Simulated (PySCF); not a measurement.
# What PBE and B3LYP cost for CH5BO2S

CH5BO2S (SMILES OB(O)CS) has 10 atoms, and is taken here as neutral and with spin multiplicity 1. An NMR calculation at the B3LYP/pcSseg-2 level (257 basis functions) finished in 28 s in PySCF, on 1 thread of an Arm Neoverse V2. Every run below took under a minute.

Neighbour distances include: C–S 1.82 Å, B–O 1.36 Å, B–C 1.58 Å, S–H 1.35 Å. NMR calculations, computed with PySCF 2.14.0 (with in-house routines). Settings: pcSseg-2 (257 functions); density fitting.
- OPBE: 34 s on 1 thread of an Arm Neoverse V2; mean C shielding 173.5 ppm, mean H shielding 29.01 ppm, HOMO–LUMO gap 4.32 eV
- PBE: 32 s on 1 thread of an Arm Neoverse V2; mean C shielding 168.4 ppm, mean H shielding 28.99 ppm, HOMO–LUMO gap 4.15 eV
- B3LYP: 28 s on 1 thread of an Arm Neoverse V2; mean C shielding 168.0 ppm, mean H shielding 29.23 ppm, HOMO–LUMO gap 5.60 eV
- PBE0: 12 s on 1 thread of an AMD EPYC 9R45 (Zen 5); mean C shielding 174.2 ppm, mean H shielding 29.07 ppm, HOMO–LUMO gap 6.19 eV

With matching settings and hardware, B3LYP took about 0.87 times as long as PBE. A ratio under one can come from fewer iterations or a quieter host. No ratio to PBE is drawn for PBE0, since the runs differ in hardware.

Times are wall-clock times, each measured once on a shared host, where other jobs can slow it. The results hold for the settings shown, and need not be converged.
